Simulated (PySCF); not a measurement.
The cost of calculations on C6H5FO

C6H5FO (SMILES Oc1cccc(F)c1) has 13 atoms, and is taken here as neutral and with spin multiplicity 1. An NMR calculation at the PBE0/pcSseg-2 level (358 basis functions) took 49 s in PySCF, on 1 thread of an Intel Xeon 6975P-C (Granite Rapids). Every run below took under five minutes.

Neighbour distances include: C–F 1.34 Å, C–O 1.35 Å, C–C 1.38 to 1.39 Å, O–H 0.96 Å. NMR calculations, run with PySCF 2.14.0 (with in-house routines). Settings: pcSseg-2 (358 functions); density fitting. Each run used 1 thread of an Intel Xeon 6975P-C (Granite Rapids).

Method   Mean C shielding (ppm)  Mean H shielding (ppm)  HOMO–LUMO gap (eV)  Wall time  Notes
KT3      56.2                    25.49                   4.50                62 s
B97-2    50.0                    25.30                   6.09                48 s
PBE0     48.0                    25.13                   6.36                49 s       also field gradients
ωB97X-D  46.4                    25.22                   9.86                64 s

On like hardware and at like settings, ωB97X-D took about as long as KT3. No ratio to KT3 is drawn for PBE0, since the runs differ in settings.

Times are wall-clock times, each measured once on a shared host, where other jobs can slow it. Results belong to these settings; their convergence is not shown here.
